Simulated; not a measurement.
# Si3PNH10 at 2 levels of theory: results, times and hardware

Si3PNH10 (SMILES [SiH3][SiH2]N[SiH2]P) has 15 atoms, and is taken here as neutral and with spin multiplicity 1. A run at the r²SCAN-D4/def2-SVP level (136 basis functions) finished in 2.2 s, on 4 threads of an Arm Neoverse V1. Every run below took under ten seconds.

Neighbour distances include: Si–P 2.24 Å, Si–Si 2.30 Å, Si–N 1.72 to 1.74 Å, P–H 1.38 Å. Single points, run with an electronic-structure code. Each run used 4 threads of an Arm Neoverse V1.
- r²SCAN-D4 (def2-SVP, 136 functions; no search from other starts): 2.2 s; energy −1270.06199 hartree
- HF (STO-3G, 51 functions): 0.20 s; energy −1253.34288 hartree

No cost ratio is given, since the runs differ in settings.

The r²SCAN-D4/def2-SVP run was launched with `dft run input.yaml --threads 4 --pin off --max-ram 7830MiB --events-out events.jsonl --progress --plain --runs-dir runs`.

Times are wall-clock times, each measured once on a host shared with other jobs, which makes it rough. The times of the program are those of a development build of December 2026. Unless noted, its times include a search for a lower state from other starts. The results hold for the settings shown, and need not be converged.
